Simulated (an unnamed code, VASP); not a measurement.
# The cost of calculations on TiAu

The system is a crystal of composition TiAu. A relaxation of cell and atoms at the HSE06 level (2 atoms, 4×4×4 k mesh) took 70 s in the unnamed code, on one NVIDIA H100 GPU and 2 threads of an AMD EPYC 7R13 (Zen 3).

Starting cell: 2 atoms, space group Pm-3m, edges of 3.254 Å, angles of 90°, 17.23 Å³ per atom. Relaxations of cell and atoms, computed with the unnamed code. Settings: no spin polarisation.

| Method | Basis | k mesh | Relaxed volume (Å³/atom) | Gap (eV) | Wall time | Hardware | Notes |
| --- | --- | --- | --- | --- | --- | --- | --- |
| PBE-D3(BJ) | PAW, 420 eV | 8×8×8 | 16.66 | none | 9.6 s | 2 threads, Intel Xeon at 2.5 GHz (Skylake/Cascade Lake) | also fields on a grid |
| RPBE-D4 | PAW, 420 eV | 8×8×8 | 16.94 | none | 11 s | 2 threads, Intel Xeon at 2.5 GHz (Skylake/Cascade Lake) | also fields on a grid |
| r²SCAN | PAW, 500 eV | 8×8×8 | 17.03 | none | 8.8 s | 2 threads, Arm Neoverse V1 |  |
| HSE06 | PAW, 420 eV | 4×4×4 | 16.99 | none | 70 s | 1 × NVIDIA H100 + 2 threads, AMD EPYC 7R13 (Zen 3) |  |

No ratio to PBE-D3(BJ) is drawn for r²SCAN or HSE06, since the runs differ in hardware and settings.

The cell is the same as at the start above. Single points, computed with VASP 6.6.1. Settings: no spin polarisation.

| Method | Basis | k mesh | Gap (eV) | Pressure (GPa) | Notes |
| --- | --- | --- | --- | --- | --- |
| PBE | PAW (Au, Ti_sv), 520 eV | 6×6×6 | none | 1.2 |  |
| r²SCAN | PAW (Au, Ti_sv), 550 eV | 7×7×7 | none | −1.1 | also fields on a grid |
| HF | PAW (Au, Ti_sv), 400 eV | 4×4×4 | none | 5.9 |  |
| HSE06 | PAW (Au, Ti_sv), 400 eV | 6×6×6 | none | −2.5 |  |

r²SCAN, HF and HSE06 include a first step with PBE.

Each step of the HSE06 (VASP) run was launched with `mpirun -np 1 vasp_std > vasp.out`.

Each time is the wall time of a single run on a shared host, where other jobs can slow it. Other jobs may have used the GPU too. The unnamed code was a development build of December 2026, and later builds may differ in speed. The 4×4×4 mesh is coarse, and a denser one would cost more. The results hold for the settings shown, and need not be converged.
